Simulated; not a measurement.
Timings for CH3BMgSi: HF and r²SCAN

CH3BMgSi has 7 atoms, and is taken here as neutral and with spin multiplicity 1. A run at the r²SCAN-D4/def2-SVP level (79 basis functions) finished in 4.8 s, on 1 thread of an Intel Xeon at 2.5 GHz (Skylake/Cascade Lake). Every run below took under ten seconds.

Neighbour distances include: Mg–Si 2.52 Å, B–Si 1.89 Å, Mg–B 2.27 Å, B–C 1.42 Å. Single points, run with an electronic-structure code. Hardware for each run: 1 thread of an Intel Xeon at 2.5 GHz (Skylake/Cascade Lake).

Method     Basis                    Energy (hartree)  Wall time  Notes
r²SCAN-D4  def2-SVP (79 functions)  −553.88769        4.8 s      no search from other starts
HF         STO-3G (31 functions)    −546.02573        0.80 s

No ratio is drawn from the two times, since the runs differ in settings.

The r²SCAN-D4/def2-SVP run was launched with:
    dft run input.yaml --threads 1 --pin off --max-ram 2610MiB --events-out events.jsonl --progress --plain --runs-dir runs

Each time is the wall time of a single run on a host shared with other jobs, which makes it rough. The program was a development build of December 2026, and later builds may differ in speed. Unless noted, its times include a search for a lower state from other starts. The results hold for the settings shown, and need not be converged.
